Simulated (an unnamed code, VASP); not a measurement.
# What PBE and HSE06 cost for Cs2AgInBr6

The system is a crystal of composition Cs2AgInBr6. A run at the HSE06 level (10 atoms, 2×2×2 k mesh) finished in 80 s in the unnamed code, on 4 threads of an Intel Xeon Platinum 8375C (Ice Lake).

Cell: 10 atoms, space group Fm-3m, edges of 7.826 Å, angles of 60°, 33.90 Å³ per atom. Single points with forces, stress and bands on a path, run with the unnamed code. Settings: no spin polarisation. Each run used 4 threads of an Intel Xeon Platinum 8375C (Ice Lake).

| Method | Basis | k mesh | Gap (eV) | Pressure (GPa) | Largest force (eV/Å) | Wall time | Notes |
| --- | --- | --- | --- | --- | --- | --- | --- |
| PBE | PAW (an earlier set), 420 eV | 4×4×4 | 0.24 | 1.1 | 0.121 | 10 s | also fields on a grid |
| r²SCAN | PAW (an earlier set), 500 eV | 4×4×4 | 0.76 | 0.0 | 0.000 | 11 s |  |
| HF | PAW (an earlier set), 420 eV | 2×2×2 | 8.31 | 3.3 | 0.562 | 1.7 min | also fields on a grid |
| HSE06 | PAW (an earlier set), 420 eV | 2×2×2 | 1.35 | 0.5 | 0.195 | 80 s |  |
| PBE0 | PAW (an earlier set), 420 eV | 2×2×2 | 2.04 | 0.4 | 0.204 | 84 s |  |

No ratio to PBE is drawn for r²SCAN, HSE06 or PBE0, since the runs differ in settings.

Starting cell: 10 atoms, space group Fm-3m, edges of 7.937 Å, angles of 60°, 35.35 Å³ per atom. Relaxations of cell and atoms, computed with VASP 6.6.1. Settings: plane waves to 600 eV with PAW (Ag, Br, Cs_sv, In_d); a 6×6×6 k mesh; no spin polarisation.

| Method | Relaxed volume (Å³/atom) | Gap (eV) |
| --- | --- | --- |
| LDA | 30.93 | none |
| r²SCAN | 33.89 | 0.73 |

The cell relaxes to 33.89 Å³ per atom with r²SCAN, against 30.93 with LDA.

The HSE06 run was launched with `dft run input.yaml --threads 4 --pin off --max-ram 7372MiB --backend cpu --events-out ev --progress --plain --runs-dir out`.

Each time is the wall time of a single run on a host shared with other jobs, which makes it rough. The unnamed code was a development build of December 2026, and later builds may differ in speed. Gaps are read on the k mesh, which can miss the band edges. Results belong to these settings; their convergence is not shown here.
